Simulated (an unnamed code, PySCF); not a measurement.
# C3H6O2 at 2 levels of theory: results, times and hardware

C3H6O2 (SMILES CCC(=[O+])O) has 11 atoms, and is taken here with a charge of +1 and with spin multiplicity 2. A run at the ωB97X-D3(BJ)/ma-def2-TZVP level (211 basis functions) took 14 s in PySCF, on 1 thread of an AMD EPYC 9R14 (Zen 4).

Neighbour distances: C–O 1.23 to 1.28 Å, C–C 1.51 to 1.52 Å, O–H 0.98 Å, C–H 1.10 to 1.11 Å. Single point, run with PySCF 2.14.0 (with in-house routines). Settings: ma-def2-TZVP (211 functions); unrestricted; density fitting. ωB97X-D3(BJ) took 14 s on 1 thread of an AMD EPYC 9R14 (Zen 4). Result: energy −268.21518 hartree.

Another geometry was used too. Neighbour distances: C–O 1.20 to 1.35 Å, C–C 1.50 to 1.51 Å, O–H 0.97 Å, C–H 1.09 Å. Single point, run with the unnamed code. Settings: cc-pVDZ (100 functions); unrestricted; B97M-V on 1 thread of an Arm Neoverse V1. Result: energy −268.00294 hartree.

The B97M-V/cc-pVDZ run was launched with `dft run input.yaml --threads 1 --pin off --max-ram 3480MiB --events-out events.jsonl --progress --plain --runs-dir runs`.

Each time is the wall time of a single run on a shared host, where other jobs can slow it. The unnamed code was a development build of December 2026. Results belong to these settings; their convergence is not shown here.
